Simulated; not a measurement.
What PBE and BCCD(T) cost for CHBN

CHBN has 4 atoms, and is taken here with a charge of +1 and with spin multiplicity 1. A run at the BCCD(T)/cc-pVDZ level (47 basis functions) needed 1.8 s, on 1 thread of an Arm Neoverse V1. Every run below took under a minute.

Neighbour distances: B–N 1.31 Å, B–C 1.41 Å, C–H 1.07 Å. Single points, run with an electronic-structure code. Settings: unrestricted. Hardware for each run: 1 thread of an Arm Neoverse V1.

Method   Basis                   Energy (hartree)  Correlation energy (hartree)  Wall time  Notes
BLYP     cc-pVDZ (47 functions)  −117.74054        –                             4.3 s
PBE      cc-pVDZ (47 functions)  −117.60754        –                             3.8 s
r²SCAN   cc-pVDZ (47 functions)  −117.69262        –                             10 s
HF       cc-pVDZ (47 functions)  −117.14477        –                             1.1 s
HSE06    cc-pVDZ (47 functions)  −117.60499        –                             4.3 s
PBE0     cc-pVDZ (47 functions)  −117.61122        –                             5.0 s
ωB97M-V  cc-pVDZ (47 functions)  −117.71802        –                             15 s
B2PLYP   cc-pVDZ (47 functions)  −117.63510        –                             3.3 s      3 frozen orbitals
MP2      6-31G* (47 functions)   −117.36365        −0.22906                      2.1 s      3 frozen orbitals; also forces
RPA@PBE  cc-pVDZ (47 functions)  −117.58696        −0.53574                      3.6 s      3 frozen orbitals
BCCD(T)  cc-pVDZ (47 functions)  −117.43401        −0.28924                      1.8 s      3 frozen orbitals; no search from other starts

No ratio to PBE/cc-pVDZ is drawn for the higher levels, because of different settings or searches for a lower state. ⟨S²⟩ of the unrestricted determinant reaches 1.82, against 0.00 for a pure spin state. The T1 diagnostic reaches 0.079, so coupled cluster is less dependable here than usual.

The BCCD(T)/cc-pVDZ run was launched with:
    dft run in.yaml --threads 1 --pin off --events-out ev --progress --plain --max-ram 2393MiB

Times are wall-clock times, each measured once on a shared host, where other jobs can slow it. The program was a development build of December 2026, and later builds may differ in speed. Unless noted, its times include a search for a lower state from other starts. The results hold for the settings shown, and need not be converged.
